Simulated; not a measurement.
Timings for CH5N2O: HF and r²SCAN

CH5N2O (SMILES [NH-]C(N)O) has 9 atoms, and is taken here with a charge of −1 and with spin multiplicity 1. A run at the r²SCAN-D4/def2-SVPD level (123 basis functions) took 2.3 s, on 2 threads of an Arm Neoverse V1. Every run below took under ten seconds.

Neighbour distances include: C–O 1.55 Å, C–N 1.34 to 1.48 Å, O–H 0.96 Å, N–H 1.02 to 1.03 Å. Single points, computed with an electronic-structure code. Hardware for each run: 2 threads of an Arm Neoverse V1.

Method     Basis                      Energy (hartree)  Wall time  Notes
r²SCAN-D4  def2-SVPD (123 functions)  −225.54290        2.3 s      no search from other starts
HF         STO-3G (25 functions)      −221.36685        0.10 s

No cost ratio is given, since the runs differ in settings.

The r²SCAN-D4/def2-SVPD run was launched with:
    dft run input.yaml --threads 2 --pin off --max-ram 4350MiB --events-out events.jsonl --progress --plain --runs-dir runs

Each time is the wall time of a single run on a host shared with other jobs, which makes it rough. The times of the program are those of a development build of December 2026. Unless noted, its times include a search for a lower state from other starts. Results belong to these settings; their convergence is not shown here.
